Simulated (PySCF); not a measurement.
# How long does PBE0 take for C4H6NOS?

C4H6NOS (SMILES NC(=O)C1([S-])CC1) has 13 atoms, and is taken here with a charge of −1 and with spin multiplicity 1. An NMR calculation at the PBE0/pcSseg-1 level (156 basis functions) needed 30 s in PySCF, on 1 thread of an Arm Neoverse N1.

Neighbour distances include: C–S 1.78 Å, C–O 1.23 Å, C–N 1.34 Å, C–C 1.49 to 1.51 Å. NMR calculations, run with PySCF 2.14.0 (with in-house routines). Settings: density fitting. Each run used 1 thread of an Arm Neoverse N1.

| Method | Basis | Mean C shielding (ppm) | Mean H shielding (ppm) | HOMO–LUMO gap (eV) | Wall time | Notes |
| --- | --- | --- | --- | --- | --- | --- |
| HCTH407 | def2-SVPD (198 functions) | 128.0 | 28.29 | 3.03 | 57 s |  |
| PBE0 | pcSseg-1 (156 functions) | 120.9 | 28.44 | 5.59 | 30 s | also field gradients |
| ωB97X-D | MINI (45 functions) | 181.5 | 28.40 | 8.26 | 8.6 s | also field gradients |

No ratio to HCTH407/def2-SVPD is drawn for PBE0/pcSseg-1 or ωB97X-D/MINI, since the runs differ in settings.

Times are wall-clock times, each measured once on a host shared with other jobs, which makes it rough. Results belong to these settings; their convergence is not shown here.
